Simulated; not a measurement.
# C2H3GeN: results and run times by method

C2H3GeN (SMILES N[C]1=[Ge]=[CH]1) has 7 atoms, and is taken here as neutral and with spin multiplicity 1. A run at the CCSD(T)/def2-TZVP level (159 basis functions) took 33 s, on 2 threads of an Arm Neoverse V2. Every run below took under a minute.

Neighbour distances include: Ge–C 1.90 to 1.93 Å, C–N 1.35 Å, C–C 1.36 Å, N–H 1.01 Å. Single points, computed with an electronic-structure code. Hardware for each run: 2 threads of an Arm Neoverse V2.
- r²SCAN-D4 (def2-SVP, 89 functions; no search from other starts): 1.2 s; energy −2209.27287 hartree
- HF (STO-3G, 36 functions): 0.12 s; energy −2181.94463 hartree

No ratio is drawn from the two times, since the runs differ in settings.

Another geometry was used too. Neighbour distances include: Ge–C 1.89 to 1.95 Å, C–N 1.33 Å, C–C 1.36 Å, N–H 1.01 Å. Single point, run with an electronic-structure code. Settings: def2-TZVP (159 functions). CCSD(T) (12 frozen orbitals) took 33 s on 2 threads of an Arm Neoverse V2. Result: energy −2208.07507 hartree, correlation energy −0.79075 hartree.

The CCSD(T)/def2-TZVP run was launched with `dft run input.yaml --threads 2 --pin off --max-ram 4350MiB --events-out events.jsonl --progress --plain --runs-dir runs`.

Times are wall-clock times, each measured once on a host shared with other jobs, which makes it rough. The times of the program are those of a development build of December 2026. Unless noted, its times include a search for a lower state from other starts. The results hold for the settings shown, and need not be converged.
